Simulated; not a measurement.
# Timings for BaSi6: PBE, r²SCAN and more

The system is a crystal of composition BaSi6. A relaxation of cell and atoms at the r²SCAN level (14 atoms, 6×6×3 k mesh) finished in 70 s, on 4 threads of an Intel Xeon Platinum 8488C (Sapphire Rapids). Every run below took under five minutes.

Starting cell: 14 atoms, space group Cmcm, edges of 5.647, 5.647 and 11.963 Å, angles of 90°, 90° and 133.3°, 19.84 Å³ per atom. Relaxations of cell and atoms, computed with an electronic-structure code. Settings: a 6×6×3 k mesh; no spin polarisation. Each run used 4 threads of an Intel Xeon Platinum 8488C (Sapphire Rapids).
- PBE (plane waves to 420 eV with PAW (an earlier set)): 28 s; relaxed volume 20.13 Å³/atom, no gap
- PBEsol (plane waves to 420 eV with PAW (an earlier set)): 28 s; relaxed volume 19.48 Å³/atom, no gap
- r²SCAN (plane waves to 500 eV with PAW (an earlier set)): 70 s; relaxed volume 20.06 Å³/atom, no gap

No ratio to PBE is drawn for r²SCAN, since the runs differ in settings.

The r²SCAN run was launched with `dft run input.yaml --threads 4 --pin off --max-ram 10240MiB --backend cpu --events-out ev --progress --plain --runs-dir out`.

Each time is the wall time of a single run on a shared host, where other jobs can slow it. The times of the program are those of a development build of December 2026. Results belong to these settings; their convergence is not shown here.
